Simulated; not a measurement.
# What PBE and r²SCAN cost for ZrI2

The system is a crystal of composition ZrI2. A relaxation of cell and atoms at the r²SCAN level (12 atoms, 6×10×4 k mesh) finished in 9.9 min, on 4 threads of an Arm Neoverse V1.

Starting cell: 12 atoms, space group P2_1/m, edges of 6.914, 3.774 and 15.631 Å, angles of 90°, 95.4° and 90°, 33.84 Å³ per atom. Relaxations of cell and atoms, computed with an electronic-structure code. Settings: a 6×10×4 k mesh; no spin polarisation.

| Method | Basis | Relaxed volume (Å³/atom) | Gap (eV) | Wall time | Hardware |
| --- | --- | --- | --- | --- | --- |
| PBE | PAW, 420 eV | 36.53 | 0.37 | 44 min | 1 thread, Arm Neoverse V1 |
| r²SCAN | PAW, 500 eV | 33.97 | 0.36 | 9.9 min | 4 threads, Arm Neoverse V1 |

No ratio is drawn from the two times, since the runs differ in hardware and settings.

The r²SCAN run was launched with `dft run input.yaml --threads 4 --pin off --max-ram 8192MiB --backend cpu --events-out ev --progress --plain --runs-dir out`.

Each time is the wall time of a single run on a host shared with other jobs, which makes it rough. The times of the program are those of a development build of December 2026. Gaps are read on the k mesh, which can miss the band edges. Results belong to these settings; their convergence is not shown here.
